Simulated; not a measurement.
The cost of calculations on CH4BS

CH4BS has 7 atoms, and is taken here as neutral and with spin multiplicity 2. A run at the CCSD(T)/def2-TZVPP level (160 basis functions) finished in 66 s, on 2 threads of an Arm Neoverse V2. Every run below took under five minutes.

Neighbour distances include: B–S 1.79 Å, B–C 1.52 Å, S–H 1.34 Å, C–H 1.09 Å. Single points, run with an electronic-structure code. Settings: def2-TZVPP (160 functions); unrestricted. Hardware for each run: 2 threads of an Arm Neoverse V2.

Method     Energy (hartree)  Correlation energy (hartree)  Wall time  Notes
PBE-D4     −463.29139        –                             2.3 s
r²SCAN-D4  −463.49495        –                             5.5 s
B3LYP-D4   −463.59722        –                             3.1 s
PBE0-D4    −463.33868        –                             3.4 s
ωB97M-V    −463.49642        –                             11 s
CCSD(T)    −462.92594        −0.48535                      66 s       7 frozen orbitals

No ratio to PBE-D4 is drawn for the higher levels, because of different settings or searches for a lower state.

Neighbour distances at the start include: B–S 1.80 Å, B–C 1.52 Å, S–H 1.37 Å, C–H 1.10 to 1.11 Å. Geometry optimisation, computed with an electronic-structure code. Settings: def2-TZVP; unrestricted. MP2 took 58 s on 1 thread of an Intel Xeon Platinum 8259CL (Cascade Lake). Result: energy −462.84648 hartree, correlation energy −0.40715 hartree.

The CCSD(T)/def2-TZVPP run was launched with:
    dft run in.yaml --threads 2 --pin off --events-out ev --progress --plain --max-ram 4352MiB

Each time is the wall time of a single run on a shared host, where other jobs can slow it. The times of the program are those of a development build of December 2026. Unless noted, its times include a search for a lower state from other starts. Results belong to these settings; their convergence is not shown here.
